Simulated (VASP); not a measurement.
# The cost of calculations on Ga6AsP5

The system is an interface cell of composition Ga6AsP5. A run at the HSE06 level (12 atoms, 4×4×1 k mesh) finished in 42 min in VASP, with 1 MPI rank on an Intel Xeon.

Cell: 12 atoms, edges of 3.846, 3.846 and 16.508 Å, angles of 90°. Single points with forces and stress, computed with VASP 6.6.1. Settings: plane waves to 400 eV with PAW (As, Ga_d, P); no spin polarisation.

| Method | k mesh | Gap (eV) | Largest force (eV/Å) | Wall time | Hardware | Notes |
| --- | --- | --- | --- | --- | --- | --- |
| PBEsol | 6×6×1 | 1.28 | 0.021 | 1.8 min | 1 MPI rank, AMD EPYC (Zen 5) |  |
| HSE06 | 4×4×1 | 2.04 | 0.030 | 42 min | 1 MPI rank, Intel Xeon | PRECFOCK = Fast; also fields on a grid |

No cost ratio is given, since the runs differ in hardware and settings. The time of HSE06 includes a first step with PBE, which took 61 s.

Each step of the HSE06 run was launched with `mpirun -np 1 vasp_std > vasp.out`.

Times are wall-clock times, each measured once on a shared host, where other jobs can slow it. Gaps lie between the cell's highest filled and lowest empty level on the k mesh. The results hold for the settings shown, and need not be converged.
